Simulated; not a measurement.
What LDA and CCSD(T) cost for CH6AlBOSi

CH6AlBOSi has 11 atoms, and is taken here as neutral and with spin multiplicity 1. A run at the CCSD(T)/def2-TZVPP level (261 basis functions) needed 68 s, on 4 threads of an Intel Xeon Platinum 8488C (Sapphire Rapids). Every run below took under five minutes.

Neighbour distances include: Al–Si 2.69 Å, Al–O 1.95 Å, B–Si 1.86 Å, Al–C 1.95 Å. Single points, computed with an electronic-structure code. Each one ran with 4 threads of an Intel Xeon Platinum 8488C (Sapphire Rapids).

Method      Basis                       Energy (hartree)  Correlation energy (hartree)  HOMO–LUMO gap (eV)  Dipole (D)  Wall time  Notes
LDA         def2-TZVPP (261 functions)  −670.28726        –                             2.31                –           1.1 s
revPBE-D4   def2-TZVPP (261 functions)  −673.58830        –                             2.51                –           1.8 s
B97M-V      def2-TZVPP (261 functions)  −673.57800        –                             3.07                –           6.0 s
r²SCAN-D4   def2-TZVPP (261 functions)  −673.58499        –                             2.86                2.45        3.3 s      also forces
HSE06-D4    def2-TZVPP (261 functions)  −673.29576        –                             3.82                –           2.7 s
PBE0-D4     def2-TZVPP (261 functions)  −673.31668        –                             4.59                –           2.3 s
r²SCAN0-D4  def2-TZVPP (261 functions)  −673.55510        –                             4.81                –           3.2 s
PBE-QIDH    def2-TZVPP (261 functions)  −673.10825        –                             –                   –           4.7 s      13 frozen orbitals
MP2         def2-QZVPP (491 functions)  −672.53019        −0.75760                      –                   –           22 s       13 frozen orbitals
RPA@PBE     def2-TZVPP (261 functions)  −672.91485        −1.23328                      –                   –           4.2 s      13 frozen orbitals
CCSD(T)     def2-TZVPP (261 functions)  −672.54176        −0.79162                      –                   –           68 s       13 frozen orbitals

On like hardware and at like settings, PBE-QIDH/def2-TZVPP took about 4.2 times as long as LDA/def2-TZVPP, RPA@PBE/def2-TZVPP about 3.8 times and CCSD(T)/def2-TZVPP about 62 times. No ratio to LDA/def2-TZVPP is drawn for r²SCAN-D4/def2-TZVPP or MP2/def2-QZVPP, since the runs differ in settings.

The CCSD(T)/def2-TZVPP run was launched with:
    dft run in.yaml --threads 4 --pin off --events-out ev --progress --plain --max-ram 10444MiB

Times are wall-clock times, each measured once on a shared host, where other jobs can slow it. The program was a development build of December 2026, and later builds may differ in speed. Unless noted, its times include a search for a lower state from other starts. Results belong to these settings; their convergence is not shown here.
